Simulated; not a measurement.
# What PBE and PBE0 cost for C2H5IO

C2H5IO has 9 atoms, and is taken here as neutral and with spin multiplicity 1. A geometry optimisation at the PBE0-D4/def2-SVPD level (138 basis functions) finished in 4.8 min, on 1 thread of an Arm Neoverse V1. Every run below took under five minutes.

Neighbour distances at the start: C–I 2.17 Å, C–O 1.21 Å, C–H 1.10 to 1.13 Å. No bond of normal length joins CH2O and CH3I, which come within 2.34 Å. Geometry optimisations, computed with an electronic-structure code. Settings: def2-SVPD (138 functions); core potential. Each one ran with 1 thread of an Arm Neoverse V1.

| Method | Energy (hartree) | Dipole (D) | Wall time |
| --- | --- | --- | --- |
| PBE-D4 | −451.81217 | 1.00 | 2.1 min |
| PBE0-D4 | −451.84468 | 1.14 | 4.8 min |

No ratio is drawn from the two times, because of possibly different numbers of steps.

The PBE0-D4 run was launched with `dft run input.yaml --threads 1 --pin off --max-ram 2560MiB --backend cpu --events-out ev --progress --plain --runs-dir out`.

Times are wall-clock times, each measured once on a shared host, where other jobs can slow it. The program was a development build of December 2026, and later builds may differ in speed. Unless noted, its times include a search for a lower state from other starts. Results belong to these settings; their convergence is not shown here.
